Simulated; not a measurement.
# W24SbS47: results and run times by method

The system is a supercell of composition W24SbS47 with a charge of −1 per cell. A run at the HSE06 level (72 atoms, 1×1×1 shifted k mesh) finished in 25 s, on one NVIDIA H100 GPU and 4 threads of an AMD EPYC 7R13 (Zen 3), building on an earlier run.

Cell: 72 atoms, edges of 10.833, 10.833 and 12.165 Å, angles of 90°, 90° and 120°, 17.17 Å³ per atom. Single points with forces, computed with an electronic-structure code. Settings: no spin polarisation. Each one ran with one NVIDIA H100 GPU and 4 threads of an AMD EPYC 7R13 (Zen 3).
- PBE (plane waves to 420 eV with PAW (an earlier set); 2×2×2 shifted mesh; started from an earlier run; also populations and analysis of states): 8.1 s; gap 1.26 eV, largest force 0.081 eV/Å
- r²SCAN (plane waves to 500 eV with PAW (an earlier set); 2×2×2 shifted mesh): 6.0 s; gap 1.37 eV, largest force 0.426 eV/Å
- HSE06 (plane waves to 420 eV with PAW (an earlier set); 1×1×1 shifted mesh; started from an earlier run; also populations and analysis of states): 25 s; gap 2.31 eV, largest force 0.665 eV/Å

No ratio to PBE is drawn for r²SCAN or HSE06, since the runs differ in settings.

Each time is the wall time of a single run on a host shared with other jobs, which makes it rough. Other jobs may have used the GPU too. The times of the program are those of a development build of December 2026. Gaps lie between the cell's highest filled and lowest empty level on the k mesh. Results belong to these settings; their convergence is not shown here.
